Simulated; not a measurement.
# The cost of calculations on Mo18TeS35

The system is a supercell of composition Mo18TeS35 with a charge of −1 per cell. A run at the HSE06 level (54 atoms, 1×1×1 shifted k mesh) finished in 98 s, on one NVIDIA H100 GPU and 2 threads of an AMD EPYC 7R13 (Zen 3), building on an earlier run.

Cell: 54 atoms, edges of 9.367, 9.367 and 12.083 Å, angles of 90°, 90° and 120°, 17.00 Å³ per atom. Single points with forces, computed with an electronic-structure code. Settings: a 1×1×1 shifted k mesh; spin-polarised; total moment held. Each one ran with one NVIDIA H100 GPU and 2 threads of an AMD EPYC 7R13 (Zen 3).
- LDA (plane waves to 420 eV with PAW (an earlier set)): 6.4 s; gap 0.03 eV, largest force 0.406 eV/Å, net moment 1.00 μB
- PBE (plane waves to 550 eV with PAW (an earlier set)): 3.1 s; gap 0.05 eV, largest force 0.022 eV/Å, net moment 1.00 μB
- r²SCAN (plane waves to 500 eV with PAW (an earlier set)): 15 s; gap 0.07 eV, largest force 0.371 eV/Å, net moment 1.00 μB
- HSE06 (plane waves to 420 eV with PAW (an earlier set); started from an earlier run; also populations, field gradients and analysis of states): 98 s; largest force 0.691 eV/Å

No ratio to PBE is drawn for r²SCAN or HSE06, since the runs differ in settings. At one k point in this cell, the results of HSE06 may be off.

Times are wall-clock times, each measured once on a host shared with other jobs, which makes it rough. Other jobs may have used the GPU too. The program was a development build of December 2026, and later builds may differ in speed. With spin, its times can include a search for a lower state. Gaps lie between the cell's highest filled and lowest empty level on the k mesh. The 1×1×1 mesh is coarse, and a denser one would cost more. Results belong to these settings; their convergence is not shown here.
